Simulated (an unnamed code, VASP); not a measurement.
How long does r²SCAN take for ZnTl?

The system is a crystal of composition ZnTl. A run at the r²SCAN level (4 atoms, 6×6×4 k mesh) took 83 s in the unnamed code, on 1 thread of an Arm Neoverse V1, building on an earlier run.

Cell: 4 atoms, space group P6_3mc, edges of 4.574, 4.574 and 7.374 Å, angles of 90°, 90° and 60°, 33.40 Å³ per atom. Single point with forces and stress, run with VASP 6.6.1. Settings: plane waves to 500 eV with PAW (Tl_d, Zn); a 9×9×5 k mesh; no spin polarisation; PBE. Result: no gap, pressure 0.0 GPa, largest force 0.027 eV/Å.

Another cell: 4 atoms, space group P6_3mc, edges of 4.507, 4.507 and 7.265 Å, angles of 90°, 90° and 60°, 31.95 Å³ per atom. Single point with forces, stress, bands on a path, DOS, Bader charges, populations and fields on a grid, computed with the unnamed code. Settings: plane waves to 500 eV with PAW; a 6×6×4 k mesh; no spin polarisation; started from an earlier run. r²SCAN took 83 s on 1 thread of an Arm Neoverse V1. Result: no gap, pressure −1.3 GPa, largest force 0.061 eV/Å.

The r²SCAN run was launched with:
    dft run input.yaml --threads 1 --pin off --max-ram 2560MiB --backend cpu --events-out ev --progress --plain --runs-dir out

Each time is the wall time of a single run on a shared host, where other jobs can slow it. The times of the unnamed code are those of a development build of December 2026. The results hold for the settings shown, and need not be converged.
